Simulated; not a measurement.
# Timings for C4H9NO: r²SCAN, CCSD(T) and more

C4H9NO (SMILES CC1(N)CCO1) has 15 atoms, and is taken here as neutral and with spin multiplicity 1. A run at the CCSD(T)/def2-SVP level (129 basis functions) needed 38 s, on 2 threads of an Arm Neoverse V1. Every run below took under a minute.

Neighbour distances include: C–O 1.44 to 1.49 Å, C–N 1.42 Å, C–C 1.52 to 1.55 Å, N–H 1.03 Å. Single points, run with an electronic-structure code. Each run used 2 threads of an Arm Neoverse V1.
- MP2 (def2-TZVPP, 312 functions; 6 frozen orbitals): 13 s; energy −287.23483 hartree, correlation energy −1.13410 hartree
- CCSD(T) (def2-SVP, 129 functions; 6 frozen orbitals): 38 s; energy −286.78006 hartree, correlation energy −1.00562 hartree

No cost ratio is given, since the runs differ in settings.

Another geometry was used too. Neighbour distances include: C–O 1.43 to 1.46 Å, C–N 1.43 Å, C–C 1.52 to 1.54 Å, N–H 1.01 Å. Single point, run with an electronic-structure code. Settings: def2-SVP (129 functions); no search from other starts. r²SCAN-D4 took 3.3 s on 2 threads of an Arm Neoverse V1. Result: energy −287.41015 hartree, HOMO–LUMO gap 6.98 eV.

The CCSD(T)/def2-SVP run was launched with `dft run input.yaml --threads 2 --pin off --max-ram 5220MiB --events-out events.jsonl --progress --plain --runs-dir runs`.

Each time is the wall time of a single run on a host shared with other jobs, which makes it rough. The program was a development build of December 2026, and later builds may differ in speed. Unless noted, its times include a search for a lower state from other starts. Results belong to these settings; their convergence is not shown here.
